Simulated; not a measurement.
# What PBE and full CI cost for ZrH

ZrH has 2 atoms, and is taken here with a charge of +1 and with spin multiplicity 5, which need not be its ground state. A run at the full CI/def2-TZVPP level (70 basis functions) took 85 s, on 1 thread of an AMD EPYC 7R13 (Zen 3). Every run below took under five minutes.

Neighbour distances: Zr–H 1.86 Å. Single points, run with an electronic-structure code. Settings: core potential.

| Method | Basis | Energy (hartree) | Correlation energy (hartree) | Wall time | Hardware | Notes |
| --- | --- | --- | --- | --- | --- | --- |
| PBE | def2-TZVPP (70 functions) | −47.16222 | – | 21 s | 1 thread, AMD EPYC 7R13 (Zen 3) | unrestricted |
| r²SCAN | def2-TZVPP (70 functions) | −47.18418 | – | 33 s | 1 thread, AMD EPYC 7R13 (Zen 3) | unrestricted; also forces |
| HF | def2-TZVPP (70 functions) | −46.73235 | – | 3.2 s | 1 thread, AMD EPYC 7R13 (Zen 3) | unrestricted |
| B3LYP | def2-TZVPP (70 functions) | −47.17204 | – | 13 s | 1 thread, AMD EPYC 7R13 (Zen 3) | unrestricted |
| HSE06 | def2-TZVP (46 functions) | −47.14689 | – | 18 s | 1 thread, Arm Neoverse V1 | unrestricted |
| ωB97X-V | def2-TZVPP (70 functions) | −47.11537 | – | 47 s | 1 thread, AMD EPYC 7R13 (Zen 3) | unrestricted |
| B2PLYP | def2-TZVPP (70 functions) | −46.99932 | – | 23 s | 1 thread, AMD EPYC 7R13 (Zen 3) | 4 frozen orbitals; unrestricted |
| MP2 | def2-TZVP (46 functions) | −46.74152 | −0.01562 | 2.4 s | 1 thread, Arm Neoverse V1 | 4 frozen orbitals; restricted open-shell; also forces |
| RPA@PBE | def2-TZVPP (70 functions) | −46.82697 | −0.10459 | 20 s | 1 thread, AMD EPYC 7R13 (Zen 3) | 4 frozen orbitals; unrestricted |
| CCSD(T) | def2-TZVPP (70 functions) | −46.75805 | −0.02569 | 8.0 s | 1 × NVIDIA H100 + 2 threads, AMD EPYC 7R13 (Zen 3) | 4 frozen orbitals; unrestricted |
| CCSD(T) | def2-QZVPP (111 functions) | −46.76145 | −0.02740 | 65 s | 1 × NVIDIA H100 + 2 threads, AMD EPYC 7R13 (Zen 3) | 4 frozen orbitals; unrestricted |
| CCSDT(Q) | def2-TZVPP (70 functions) | −46.75818 | −0.02583 | 67 s | 1 thread, AMD EPYC 7R13 (Zen 3) | 4 frozen orbitals; unrestricted |
| full CI | def2-TZVPP (70 functions) | −46.75405 | – | 85 s | 1 thread, AMD EPYC 7R13 (Zen 3) | 4 frozen orbitals; restricted open-shell |

No ratio to PBE/def2-TZVPP is drawn for the higher levels, because of different hardware or settings or searches for a lower state. CCSDT(Q)/def2-TZVPP lies 0.13 millihartree below CCSD(T)/def2-TZVPP. A busy host probably lengthened the run of PBE/def2-TZVPP.

The full CI/def2-TZVPP run was launched with `dft run in.yaml --threads 1 --pin off --events-out ev --progress --plain --max-ram 2560MiB --backend cpu`.

Times are wall-clock times, each measured once on a host shared with other jobs, which makes it rough. Other jobs may have used the GPU too. The times of the program are those of a development build of December 2026. Unless noted, its times include a search for a lower state from other starts. The results hold for the settings shown, and need not be converged.
